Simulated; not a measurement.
# Al32P31O: results and run times by method

The system is a supercell of composition Al32P31O with a charge of −1 per cell. A run at the HSE06 level (64 atoms, 1×1×1 shifted k mesh) finished in 11 s, on one NVIDIA GB200 GPU and 8 threads of an Arm Neoverse V2.

Cell: 64 atoms, edges of 10.940 Å, angles of 90°, 20.46 Å³ per atom. Single point with forces, populations and analysis of states, run with an electronic-structure code. Settings: plane waves to 420 eV with PAW; a 1×1×1 shifted k mesh; no spin polarisation; symmetry off. HSE06 took 11 s on one NVIDIA GB200 GPU and 8 threads of an Arm Neoverse V2. Result: gap 0.77 eV, largest force 0.100 eV/Å.

Starting cell: 64 atoms, edges of 10.940 Å, angles of 90°, 20.46 Å³ per atom. Its atoms' positions may differ from those above. Relaxation of the atoms, run with an electronic-structure code. Further output: populations. Settings: plane waves to 420 eV with PAW; a 1×1×1 shifted k mesh; no spin polarisation; symmetry off. PBEsol took 3.9 s on one NVIDIA GB200 GPU and 8 threads of an Arm Neoverse V2. Result: gap 0.47 eV.

The HSE06 run was launched with `dft run in.yaml --threads 8 --pin off --max-ram 118750MiB --runs-dir r --events-out ev --progress --plain --backend cuda --devices 0, --max-vram 170GiB`.

Times are wall-clock times, each measured once on a shared host, where other jobs can slow it. Other jobs may have used the GPU too. The times of the program are those of a development build of December 2026. Gaps lie between the cell's highest filled and lowest empty level on the k mesh. Results belong to these settings; their convergence is not shown here.
